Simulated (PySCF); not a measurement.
# How long does PBE0 take for C3H5FSe?

C3H5FSe (SMILES C=C[Se]CF) has 10 atoms, and is taken here as neutral and with spin multiplicity 1. A TDDFT calculation at the PBE0/def2-SVPD level (164 basis functions) finished in 19 s in PySCF, on 1 thread of an Arm Neoverse V1. Every run below took under a minute.

Neighbour distances: C–Se 1.90 to 1.96 Å, C–F 1.36 Å, C–C 1.32 Å, C–H 1.08 to 1.09 Å. TDDFT calculations with polarisability, run with PySCF 2.14.0 (with in-house routines). Settings: density fitting. Each one ran with 1 thread of an Arm Neoverse V1.
- OLYP (6-31G, 73 functions; 3 singlets and 2 triplets; Tamm–Dancoff): 7.4 s; lowest singlet excitation 5.04 eV, HOMO–LUMO gap 4.64 eV
- PBE0 (def2-SVPD, 164 functions; 6 singlets and 2 triplets; also fields on a grid): 19 s; lowest singlet excitation 4.95 eV, HOMO–LUMO gap 6.23 eV

No ratio is drawn from the two times, since the runs differ in settings.

Times are wall-clock times, each measured once on a shared host, where other jobs can slow it. The results hold for the settings shown, and need not be converged.
